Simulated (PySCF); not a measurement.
# C4H6F at 7 levels of theory: results, times and hardware

C4H6F (SMILES C=C[CH+]CF) has 11 atoms, and is taken here with a charge of +1 and with spin multiplicity 1. A run at the MP2/6-311+G** level (146 basis functions) finished in 3.0 min in PySCF, on 1 thread of an AMD EPYC (Zen 3). Every run below took under ten minutes.

Neighbour distances: C–F 1.34 Å, C–C 1.36 to 1.44 Å, C–H 1.08 to 1.11 Å. Single points, run with PySCF 2.14.0. Hardware for each run: 1 thread of an AMD EPYC (Zen 3).

| Method | Basis | Energy (hartree) | Correlation energy (hartree) | HOMO–LUMO gap (eV) | Wall time | Notes |
| --- | --- | --- | --- | --- | --- | --- |
| BP86 | def2-SVPD (151 functions) | −255.33922 | – | 2.76 | 2.7 min | also forces |
| TPSS | aug-cc-pVDZ (169 functions) | −255.59506 | – | 2.92 | 5.7 min | also forces |
| HF | def2-SVP (100 functions) | −253.88458 | – | 11.54 | 26 s | also forces |
| B3LYP | 6-31G* (87 functions) | −255.52330 | – | 4.43 | 72 s | Cartesian functions; also forces |
| PBE0 | def2-SVP (100 functions) | −255.04051 | – | 4.86 | 80 s | also forces |
| B2PLYP | cc-pVDZ (100 functions) | −255.28016 | – | – | 53 s | 5 frozen orbitals |
| MP2 | 6-311+G** (146 functions) | −254.88745 | −0.73826 | – | 3.0 min | 5 frozen orbitals; also forces |

On like hardware and at like settings, PBE0/def2-SVP took about 3.1 times as long as HF/def2-SVP. No ratio to HF/def2-SVP is drawn for B3LYP/6-31G*, B2PLYP/cc-pVDZ or MP2/6-311+G**, since the runs differ in settings.

The MP2/6-311+G** run was launched with `OMP_NUM_THREADS=1 python input.py`.

Each time is the wall time of a single run on a shared host, where other jobs can slow it. The results hold for the settings shown, and need not be converged.
